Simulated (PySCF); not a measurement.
# C6H10FN: results and run times by method

C6H10FN (SMILES C=C1CC(N)CC1F) has 18 atoms, and is taken here as neutral and with spin multiplicity 1. A TDDFT calculation at the PBE0/def2-SVPD level (243 basis functions) finished in 32 s in PySCF, on 1 thread of an Intel Xeon 6975P-C (Granite Rapids).

Neighbour distances include: C–F 1.38 Å, C–N 1.45 Å, C–C 1.32 to 1.54 Å, N–H 1.01 to 1.02 Å. TDDFT calculations with polarisability, run with PySCF 2.14.0 (with in-house routines). Settings: density fitting. Hardware for each run: 1 thread of an Intel Xeon 6975P-C (Granite Rapids).

| Method | Basis | Lowest singlet excitation (eV) | HOMO–LUMO gap (eV) | Wall time | Notes |
| --- | --- | --- | --- | --- | --- |
| OLYP | MINI (50 functions) | 3.31 | 3.30 | 6.7 s | 6 singlets and 5 triplets |
| PBE0 | def2-SVPD (243 functions) | 5.77 | 6.75 | 32 s | 6 singlets and 2 triplets |

No cost ratio is given, since the runs differ in settings.

Each time is the wall time of a single run on a shared host, where other jobs can slow it. The results hold for the settings shown, and need not be converged.
